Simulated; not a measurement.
# Timings for C54H38: PBE and PBE0

C54H38 (SMILES c1ccc(-c2ccc(-c3ccc(-c4ccc(-c5ccc(-c6ccc(-c7ccc(-c8ccc(-c9ccccc9)cc8)cc7)cc6)cc5)cc4)cc3)cc2)cc1) has 92 atoms, and is taken here as neutral and with spin multiplicity 3, which need not be its ground state. A run at the PBE0-D4/def2-SVP level (946 basis functions) finished in 46 s, on one NVIDIA H100 GPU and 4 threads of an AMD EPYC 7R13 (Zen 3).

Neighbour distances: C–C 1.40 to 1.48 Å, C–H 1.10 Å. Single points, computed with an electronic-structure code. Settings: def2-SVP (946 functions); unrestricted; no search from other starts; density fitting. Each run used one NVIDIA H100 GPU and 4 threads of an AMD EPYC 7R13 (Zen 3).
- PBE-D4 (started from an earlier run): 24 s; energy −2076.62253 hartree
- PBE0-D4: 46 s; energy −2076.78931 hartree

No ratio is drawn from the two times, since the runs differ in settings.

The PBE0-D4 run was launched with `dft run in.yaml --threads 4 --pin off --events-out ev --progress --plain --max-ram 66560MiB --backend cuda --devices 0, --max-vram 37GiB`.

Times are wall-clock times, each measured once on a shared host, where other jobs can slow it. Other jobs may have used the GPU too. The times of the program are those of a development build of December 2026. Results belong to these settings; their convergence is not shown here.
